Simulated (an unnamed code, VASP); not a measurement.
The cost of calculations on Ti25O48

The system is a supercell of composition Ti25O48.

Cell: 73 atoms, edges of 9.183, 9.183 and 8.817 Å, angles of 90°, 10.18 Å³ per atom. Single points with forces and stress, computed with VASP 6.6.1. Settings: a 1×1×1 shifted k mesh; no spin polarisation; symmetry off.

Method  Basis                   Gap (eV)  Pressure (GPa)  Largest force (eV/Å)  Wall time  Hardware
PBEsol  PAW (O, Ti_sv), 520 eV  0.07      4.0             0.148                 49 min     1 MPI rank, Intel Xeon Platinum 8259CL (Cascade Lake)
r²SCAN  PAW (O, Ti_sv), 580 eV  0.06      7.0             0.173                 40 min     4 MPI ranks, Intel Xeon Platinum 8488C (Sapphire Rapids)

No cost ratio is given, since the runs differ in hardware and settings. The time of r²SCAN includes a first step with PBE, which took 17 min.

Cell: 73 atoms, edges of 9.183, 9.183 and 8.817 Å, angles of 90°, 10.18 Å³ per atom. Its atoms' positions may differ from those above. Single point with forces, populations, fields on a grid and analysis of states, computed with the unnamed code. Settings: plane waves to 420 eV with PAW; a 1×1×1 shifted k mesh; no spin polarisation; symmetry off. HSE06 result: gap 0.37 eV, largest force 0.500 eV/Å.

At one k point in this cell, the results of HSE06 may be off. The forces show that the atoms are well away from equilibrium.

The HSE06 run was launched with:
    dft run in.yaml --threads 2 --pin off --max-ram 30400MiB --runs-dir r --events-out ev --progress --plain --backend cuda --devices 0, --max-vram 18GiB

Each time is the wall time of a single run on a shared host, where other jobs can slow it. Gaps lie between the cell's highest filled and lowest empty level on the k mesh. The 1×1×1 mesh is coarse, and a denser one would cost more. Results belong to these settings; their convergence is not shown here.
